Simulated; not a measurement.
# Au4Al at 2 levels of theory: results, times and hardware

The system is a crystal of composition Au4Al. A relaxation of cell and atoms at the r²SCAN level (20 atoms, 5×5×5 k mesh) finished in 3.6 min, on 6 threads of an AMD EPYC 7R43 (Zen 3).

Starting cell: 20 atoms, space group P2_13, edges of 6.902 Å, angles of 90°, 16.44 Å³ per atom. Relaxation of cell and atoms, run with an electronic-structure code. Settings: plane waves to 500 eV with PAW (an earlier set); a 5×5×5 k mesh; no spin polarisation. r²SCAN took 3.6 min on 6 threads of an AMD EPYC 7R43 (Zen 3). Result: relaxed volume 16.99 Å³/atom, no gap.

Starting cell: 20 atoms, space group P2_13, edges of 7.045 Å, angles of 90°, 17.48 Å³ per atom. Relaxation of cell and atoms, run with an electronic-structure code. Settings: plane waves to 420 eV with PAW; a 6×6×6 k mesh; no spin polarisation. PBE took 5.7 min on 4 threads of an Intel Xeon at 2.5 GHz (Skylake/Cascade Lake). Result: relaxed volume 17.41 Å³/atom, no gap.

The r²SCAN run was launched with `dft run input.yaml --threads 6 --pin off --max-ram 14336MiB --backend cpu --events-out ev --progress --plain --runs-dir out`.

Each time is the wall time of a single run on a host shared with other jobs, which makes it rough. The program was a development build of December 2026, and later builds may differ in speed. The results hold for the settings shown, and need not be converged.
